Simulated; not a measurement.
# What r²SCAN and CCSD(T) cost for C2H8BFSi

C2H8BFSi (SMILES BC(F)[SiH2]C) has 13 atoms, and is taken here as neutral and with spin multiplicity 1. A run at the CCSD(T)/def2-SVP level (114 basis functions) finished in 12 s, on 2 threads of an Intel Xeon at 2.7 GHz.

Neighbour distances include: Si–C 1.88 to 1.99 Å, C–F 1.39 Å, B–C 1.52 Å, Si–H 1.50 to 1.51 Å. Single points, computed with an electronic-structure code. Each run used 2 threads of an Intel Xeon at 2.7 GHz.

| Method | Basis | Energy (hartree) | Correlation energy (hartree) | Wall time | Notes |
| --- | --- | --- | --- | --- | --- |
| MP2 | def2-TZVPP (278 functions) | −494.34241 | −0.83053 | 7.8 s | 9 frozen orbitals |
| CCSD(T) | def2-SVP (114 functions) | −493.90688 | −0.73972 | 12 s | 9 frozen orbitals |

No ratio is drawn from the two times, since the runs differ in settings.

Another geometry was used too. Neighbour distances include: Si–C 1.90 to 1.95 Å, C–F 1.40 Å, B–C 1.54 Å, Si–H 1.47 Å. Single point, run with an electronic-structure code. Settings: def2-SVP (114 functions); no search from other starts. r²SCAN-D4 took 1.6 s on 2 threads of an Intel Xeon at 2.7 GHz. Result: energy −494.79155 hartree, HOMO–LUMO gap 4.78 eV.

The CCSD(T)/def2-SVP run was launched with `dft run input.yaml --threads 2 --pin off --max-ram 5220MiB --events-out events.jsonl --progress --plain --runs-dir runs`.

Times are wall-clock times, each measured once on a shared host, where other jobs can slow it. The times of the program are those of a development build of December 2026. Unless noted, its times include a search for a lower state from other starts. Results belong to these settings; their convergence is not shown here.
